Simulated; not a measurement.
# What r²SCAN and PBE0 cost for C2H4AlN

C2H4AlN (SMILES [C-]#[N+][AlH][CH3]) has 8 atoms, and is taken here as neutral and with spin multiplicity 3, which need not be its ground state. A run at the PBE0/def2-TZVPD level (190 basis functions) finished in 7.5 s, on 2 threads of an Arm Neoverse V2. Every run below took under ten seconds.

Neighbour distances include: Al–N 1.83 Å, Al–C 1.95 Å, C–N 1.18 Å, Al–H 1.58 Å. Single point, computed with an electronic-structure code. Settings: def2-TZVPD (190 functions); unrestricted. PBE0 took 7.5 s on 2 threads of an Arm Neoverse V2. Result: energy −375.40205 hartree.

Another geometry was used too. Neighbour distances include: Al–N 1.81 Å, Al–C 1.98 Å, C–N 1.18 Å, Al–H 1.54 Å. Single point, computed with an electronic-structure code. Settings: def2-SVP (80 functions); unrestricted; no search from other starts. r²SCAN-D4 took 2.2 s on 2 threads of an Arm Neoverse V2. Result: energy −375.34484 hartree.

The PBE0/def2-TZVPD run was launched with `dft run input.yaml --threads 2 --pin off --max-ram 4350MiB --events-out events.jsonl --progress --plain --runs-dir runs`.

Each time is the wall time of a single run on a host shared with other jobs, which makes it rough. The times of the program are those of a development build of December 2026. Unless noted, its times include a search for a lower state from other starts. Results belong to these settings; their convergence is not shown here.
